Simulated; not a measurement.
# Timings for WH3OCl3F2: HF and B3LYP

WH3OCl3F2 has 10 atoms, and is taken here as neutral and with spin multiplicity 1. A geometry optimisation at the B3LYP/def2-SVP level (143 basis functions) took 2.2 min, on 4 threads of an Arm Neoverse V2.

Neighbour distances at the start include: W–Cl 2.29 to 2.41 Å, W–F 1.88 Å, W–O 1.92 Å, W–H 1.66 Å. No bond of normal length joins WH2OCl3F and HF, which come within 2.21 Å. Geometry optimisation, run with an electronic-structure code. Settings: def2-SVP (143 functions); core potential. B3LYP took 2.2 min on 4 threads of an Arm Neoverse V2. Result: energy −1723.99928 hartree, dipole 2.64 D.

Neighbour distances at the start include: W–Cl 2.28 to 2.41 Å, W–F 1.85 Å, W–O 1.91 Å, W–H 1.65 Å. No bond of normal length joins WH2OCl3F and HF, which come within 2.21 Å. Geometry optimisation, run with an electronic-structure code. Settings: def2-SVP (143 functions); core potential. HF took 47 s on 4 threads of an Arm Neoverse V2. Result: energy −1719.81818 hartree, dipole 1.93 D.

The B3LYP run was launched with `dft run input.yaml --threads 4 --pin off --max-ram 5120MiB --backend cpu --events-out ev --progress --plain --runs-dir out`.

Each time is the wall time of a single run on a shared host, where other jobs can slow it. The times of the program are those of a development build of December 2026. Unless noted, its times include a search for a lower state from other starts. The results hold for the settings shown, and need not be converged.
